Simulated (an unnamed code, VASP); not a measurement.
# Mg33O31: PBEsol and HSE06

The system is a supercell of composition Mg33O31 with a charge of −2 per cell. A run at the HSE06 level (64 atoms, 1×1×1 shifted k mesh) took 16 s in the unnamed code, on one NVIDIA GB200 GPU and 8 threads of an Arm Neoverse V2.

Cell: 64 atoms, edges of 8.429 Å, angles of 90°, 9.36 Å³ per atom. Single point with forces, populations and analysis of states, computed with the unnamed code. Settings: plane waves to 420 eV with PAW; a 1×1×1 shifted k mesh; spin-polarised; symmetry off. HSE06 took 16 s on one NVIDIA GB200 GPU and 8 threads of an Arm Neoverse V2. Result: gap 1.38 eV, largest force 0.345 eV/Å, net moment 2.00 μB.

Cell: 64 atoms, edges of 8.429 Å, angles of 90°, 9.36 Å³ per atom. Its atoms' positions may differ from those above. Single point with forces and stress, run with VASP 6.6.1. Settings: plane waves to 520 eV with PAW (Mg, O); a 1×1×1 shifted k mesh; no spin polarisation; symmetry off; PBEsol. Result: largest force 0.130 eV/Å.

The HSE06 run was launched with `dft run in.yaml --threads 8 --pin off --max-ram 118750MiB --runs-dir r --events-out ev --progress --plain --backend cuda --devices 0, --max-vram 170GiB`.

Times are wall-clock times, each measured once on a host shared with other jobs, which makes it rough. Other jobs may have used the GPU too. The unnamed code was a development build of December 2026, and later builds may differ in speed. With spin, its times can include a search for a lower state. Gaps lie between the cell's highest filled and lowest empty level on the k mesh. The 1×1×1 mesh is coarse, and a denser one would cost more. Results belong to these settings; their convergence is not shown here.
